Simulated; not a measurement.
# C5H4BClO: results and run times by method

C5H4BClO (SMILES O=CC1=CB(Cl)C=C1) has 12 atoms, and is taken here as neutral and with spin multiplicity 3, which need not be its ground state. A run at the PBE0/def2-SVPD level (202 basis functions) took 38 s, on 2 threads of an Intel Xeon at 2.5 GHz (Skylake/Cascade Lake). Every run below took under a minute.

Neighbour distances include: B–Cl 1.75 Å, C–O 1.21 Å, C–C 1.35 to 1.51 Å, B–C 1.57 to 1.59 Å. Single point, computed with an electronic-structure code. Settings: def2-SVPD (202 functions); unrestricted. PBE0 took 38 s on 2 threads of an Intel Xeon at 2.5 GHz (Skylake/Cascade Lake). Result: energy −752.31249 hartree.

Another geometry was used too. Neighbour distances include: B–Cl 1.68 Å, C–O 1.21 Å, C–C 1.34 to 1.49 Å, B–C 1.57 to 1.59 Å. Single point, run with an electronic-structure code. Settings: def2-SVP (136 functions); unrestricted; no search from other starts. r²SCAN-D4 took 21 s on 2 threads of an Intel Xeon at 2.5 GHz (Skylake/Cascade Lake). Result: energy −752.59313 hartree.

The PBE0/def2-SVPD run was launched with `dft run input.yaml --threads 2 --pin off --max-ram 5220MiB --events-out events.jsonl --progress --plain --runs-dir runs`.

Times are wall-clock times, each measured once on a host shared with other jobs, which makes it rough. The program was a development build of December 2026, and later builds may differ in speed. Unless noted, its times include a search for a lower state from other starts. Results belong to these settings; their convergence is not shown here.
